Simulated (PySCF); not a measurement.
# C5H6F3OP at 2 levels of theory: results, times and hardware

C5H6F3OP (SMILES O=[PH](C(F)=C(F)F)C1CC1) has 16 atoms, and is taken here as neutral and with spin multiplicity 1. An NMR calculation at the PBE0/pcSseg-1 level (207 basis functions) needed 28 s in PySCF, on 1 thread of an Arm Neoverse V2. Every run below took under five minutes.

Neighbour distances include: P–O 1.49 Å, C–P 1.79 to 1.81 Å, C–F 1.30 to 1.34 Å, C–C 1.34 to 1.51 Å. TDDFT calculation with polarisability, run with PySCF 2.14.0 (with in-house routines). Settings: def2-SVPD (264 functions); density fitting; continuum solvent, benzene. CAM-B3LYP (6 singlets) took 65 s on 1 thread of an Arm Neoverse V2. Result: lowest singlet excitation 6.42 eV, HOMO–LUMO gap 9.93 eV.

The geometry is the same as above. NMR calculation, run with PySCF 2.14.0 (with in-house routines). Settings: pcSseg-1 (207 functions); density fitting; continuum solvent, dimethylsulfoxide. PBE0 took 28 s on 1 thread of an Arm Neoverse V2. Result: mean C shielding 122.3 ppm, mean H shielding 29.09 ppm, HOMO–LUMO gap 7.48 eV.

Each time is the wall time of a single run on a shared host, where other jobs can slow it. Results belong to these settings; their convergence is not shown here.
